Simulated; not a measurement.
# AlBH2ClF: results and run times by method

AlBH2ClF has 6 atoms, and is taken here as neutral and with spin multiplicity 1. A run at the CCSD(T)/def2-TZVPP level (174 basis functions) took 11 min, on 2 threads of an Intel Xeon at 2.5 GHz.

Neighbour distances include: Al–Cl 2.73 Å, B–Cl 1.81 Å, Al–B 2.07 Å, B–F 1.29 Å. The geometry need not be a minimum. Single points with forces, computed with an electronic-structure code. Settings: def2-TZVPP (174 functions). Hardware for each run: 2 threads of an Intel Xeon at 2.5 GHz.
- PBE-D4: 9.6 s; energy −828.17614 hartree, dipole 0.94 D
- r²SCAN-D4: 14 s; energy −828.51960 hartree, dipole 0.95 D
- PBE0-D4: 13 s; energy −828.24127 hartree, HOMO–LUMO gap 4.73 eV, dipole 0.85 D
- ωB97M-V: 29 s; energy −828.56011 hartree, dipole 0.88 D
- CCSD(T) (12 frozen orbitals): 11 min; energy −827.49220 hartree, correlation energy −0.67300 hartree

With matching settings and hardware, ωB97M-V took about 2.1 times as long as r²SCAN-D4, and CCSD(T) about 45 times.

The CCSD(T) run was launched with `dft run in.yaml --threads 2 --pin off --events-out ev --progress --plain --max-ram 3481MiB`.

Times are wall-clock times, each measured once on a shared host, where other jobs can slow it. The times of the program are those of a development build of December 2026. Unless noted, its times include a search for a lower state from other starts. The results hold for the settings shown, and need not be converged.
